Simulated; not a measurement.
# C3H10OZr at 8 levels of theory: results, times and hardware

C3H10OZr has 15 atoms, and is taken here with a charge of +1 and with spin multiplicity 2. A run at the CCSD(T)/def2-TZVPP level (320 basis functions) finished in 38 s, on one NVIDIA H100 GPU and 2 threads of an AMD EPYC 7R13 (Zen 3).

Neighbour distances: Zr–O 1.91 Å, Zr–C 2.23 Å, O–H 0.95 Å, C–H 1.09 to 1.10 Å. Single points, run with an electronic-structure code. Settings: unrestricted; core potential. Each one ran with one NVIDIA H100 GPU and 2 threads of an AMD EPYC 7R13 (Zen 3).

| Method | Basis | Energy (hartree) | Correlation energy (hartree) | Wall time | Notes |
| --- | --- | --- | --- | --- | --- |
| PBE-D4 | def2-TZVPP (320 functions) | −242.20714 | – | 9.5 s |  |
| r²SCAN-D4 | def2-TZVPP (320 functions) | −242.35101 | – | 16 s |  |
| B3LYP-D4 | def2-TZVPP (320 functions) | −242.47712 | – | 15 s |  |
| PBE0-D4 | def2-TZVPP (320 functions) | −242.18719 | – | 22 s |  |
| ωB97M-V | def2-TZVPP (320 functions) | −242.22145 | – | 31 s |  |
| B2PLYP | def2-TZVPP (320 functions) | −242.16465 | – | 13 s | 4 frozen orbitals |
| MP2 | def2-QZVPP (609 functions) | −241.87241 | −1.20367 | 19 s | 4 frozen orbitals |
| CCSD(T) | def2-TZVPP (320 functions) | −241.85322 | −1.19833 | 38 s | 4 frozen orbitals |

No ratio to PBE-D4/def2-TZVPP is drawn for the higher levels, because of different settings or searches for a lower state.

The CCSD(T)/def2-TZVPP run was launched with `dft run in.yaml --threads 2 --pin off --events-out ev --progress --plain --max-ram 32768MiB --backend cuda --devices 0, --max-vram 18GiB`.

Times are wall-clock times, each measured once on a shared host, where other jobs can slow it. Other jobs may have used the GPU too. The times of the program are those of a development build of December 2026. Unless noted, its times include a search for a lower state from other starts. Results belong to these settings; their convergence is not shown here.
